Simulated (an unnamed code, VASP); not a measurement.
Timings for Cu2GeCl4: r²SCAN

The system is a crystal of composition Cu2GeCl4. A relaxation of cell and atoms at the r²SCAN+rVV10 level (7 atoms, 4×4×6 k mesh) needed 84 min in VASP, with 1 MPI rank on an Intel Xeon (Emerald Rapids).

Starting cell: 7 atoms, space group Cmmm, edges of 6.195, 6.195 and 3.686 Å, angles of 90°, 90° and 110°, 18.98 Å³ per atom. Relaxation of cell and atoms, run with VASP 6.6.1. Settings: plane waves to 660 eV with PAW (Cl, Cu, Ge_d); a 4×4×6 k mesh; no spin polarisation. r²SCAN+rVV10 took 84 min with 1 MPI rank on an Intel Xeon (Emerald Rapids). Result: relaxed volume 19.41 Å³/atom, gap 0.93 eV.

The time of r²SCAN+rVV10 includes a first relaxation with PBE, which took 25 min.

Starting cell: 7 atoms, space group Cmmm, edges of 6.958, 6.958 and 3.991 Å, angles of 90°, 90° and 109.6°, 26.01 Å³ per atom. Relaxation of cell and atoms, run with the unnamed code. Further output: fields on a grid. Settings: plane waves to 420 eV with PAW; a 4×4×6 k mesh; no spin polarisation; PBEsol. Result: relaxed volume 18.98 Å³/atom, gap 0.40 eV.

Each step of the r²SCAN+rVV10 run was launched with:
    mpirun -np 1 vasp_std > vasp.out

Each time is the wall time of a single run on a shared host, where other jobs can slow it. The unnamed code was a development build of December 2026. Gaps are read on the k mesh, which can miss the band edges. Results belong to these settings; their convergence is not shown here.
